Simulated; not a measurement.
What PBE and CCSD(T) cost for CH3MgTe

CH3MgTe has 6 atoms, and is taken here with a charge of +1 and with spin multiplicity 1. A run at the CCSD(T)/def2-TZVPP level (155 basis functions) took 55 s, on 2 threads of an Arm Neoverse V1. Every run below took under a minute.

Neighbour distances include: C–Te 1.95 Å, Mg–C 2.17 Å, Te–H 1.67 Å, Mg–H 1.67 Å. Single points, computed with an electronic-structure code. Settings: def2-TZVPP (155 functions); core potential. Each one ran with 2 threads of an Arm Neoverse V1.

Method     Energy (hartree)  Correlation energy (hartree)  HOMO–LUMO gap (eV)  Wall time  Notes
PBE-D4     −507.50859        –                             –                   2.1 s
r²SCAN-D4  −507.74182        –                             –                   3.7 s
B3LYP-D4   −507.81185        –                             –                   2.4 s
PBE0-D4    −507.54376        –                             3.18                2.4 s
ωB97M-V    −507.62161        –                             –                   8.5 s
CCSD(T)    −506.76895        −0.84640                      –                   55 s       6 frozen orbitals

At the same numerical settings on the same kind of machine, r²SCAN-D4 took about 1.7 times as long as PBE-D4, ωB97M-V about 4.0 times and CCSD(T) about 25 times.

The CCSD(T) run was launched with:
    dft run in.yaml --threads 2 --pin off --events-out ev --progress --plain --max-ram 4352MiB

Times are wall-clock times, each measured once on a shared host, where other jobs can slow it. The program was a development build of December 2026, and later builds may differ in speed. Unless noted, its times include a search for a lower state from other starts. Results belong to these settings; their convergence is not shown here.
